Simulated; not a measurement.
# AlSiNH3OCl: results and run times by method

AlSiNH3OCl has 8 atoms, and is taken here as neutral and with spin multiplicity 1. A run at the r²SCAN-D4/def2-SVP level (97 basis functions) finished in 2.3 s, on 2 threads of an Arm Neoverse V2. Every run below took under ten seconds.

Neighbour distances include: Si–Cl 2.10 Å, Al–Cl 2.26 Å, Al–Si 2.80 Å, Si–O 1.50 Å. Single points, computed with an electronic-structure code. Hardware for each run: 2 threads of an Arm Neoverse V2.

| Method | Basis | Energy (hartree) | HOMO–LUMO gap (eV) | Wall time | Notes |
| --- | --- | --- | --- | --- | --- |
| r²SCAN-D4 | def2-SVP (97 functions) | −1123.44649 | 5.06 | 2.3 s | no search from other starts |
| HF | STO-3G (40 functions) | −1108.56881 | – | 0.18 s |  |

No ratio is drawn from the two times, since the runs differ in settings.

The r²SCAN-D4/def2-SVP run was launched with `dft run input.yaml --threads 2 --pin off --max-ram 4350MiB --events-out events.jsonl --progress --plain --runs-dir runs`.

Times are wall-clock times, each measured once on a host shared with other jobs, which makes it rough. The program was a development build of December 2026, and later builds may differ in speed. Unless noted, its times include a search for a lower state from other starts. The results hold for the settings shown, and need not be converged.
